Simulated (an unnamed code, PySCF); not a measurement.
# What r²SCAN and CCSD(T) cost for C6H4N2O

C6H4N2O (SMILES C=Nc1occc1C#N) has 13 atoms, and is taken here as neutral and with spin multiplicity 1. A run at the CCSD(T)/def2-SVP level (146 basis functions) needed 68 s in the unnamed code, on 4 threads of an Arm Neoverse N1.

Neighbour distances: C–O 1.35 Å, C–N 1.16 to 1.36 Å, C–C 1.36 to 1.43 Å, C–H 1.09 to 1.10 Å. Single points, computed with the unnamed code. Each run used 4 threads of an Arm Neoverse N1.

| Method | Basis | Energy (hartree) | Correlation energy (hartree) | Wall time | Notes |
| --- | --- | --- | --- | --- | --- |
| MP2 | def2-TZVPP (335 functions) | −414.92957 | −1.53713 | 22 s | 9 frozen orbitals |
| CCSD(T) | def2-SVP (146 functions) | −414.26823 | −1.34797 | 68 s | 9 frozen orbitals |

No cost ratio is given, since the runs differ in settings.

Another geometry was used too. Neighbour distances: C–O 1.34 to 1.36 Å, C–N 1.15 to 1.35 Å, C–C 1.36 to 1.42 Å, C–H 1.07 to 1.09 Å. NMR calculation, computed with PySCF 2.14.0 (with in-house routines). Settings: pcSseg-1 (173 functions); density fitting; X3LYP. Result: mean C shielding 46.4 ppm, mean H shielding 24.50 ppm, HOMO–LUMO gap 4.60 eV.

Neighbour distances: C–O 1.34 to 1.36 Å, C–N 1.15 to 1.35 Å, C–C 1.36 to 1.42 Å, C–H 1.07 to 1.09 Å. Single point, run with the unnamed code. Settings: def2-SVP (146 functions); no search from other starts. r²SCAN-D4 took 3.3 s on 4 threads of an Arm Neoverse N1. Result: energy −415.16971 hartree.

The CCSD(T)/def2-SVP run was launched with `dft run input.yaml --threads 4 --pin off --max-ram 7830MiB --events-out events.jsonl --progress --plain --runs-dir runs`.

Each time is the wall time of a single run on a shared host, where other jobs can slow it. The unnamed code was a development build of December 2026, and later builds may differ in speed. Unless noted, its times include a search for a lower state from other starts. Results belong to these settings; their convergence is not shown here.
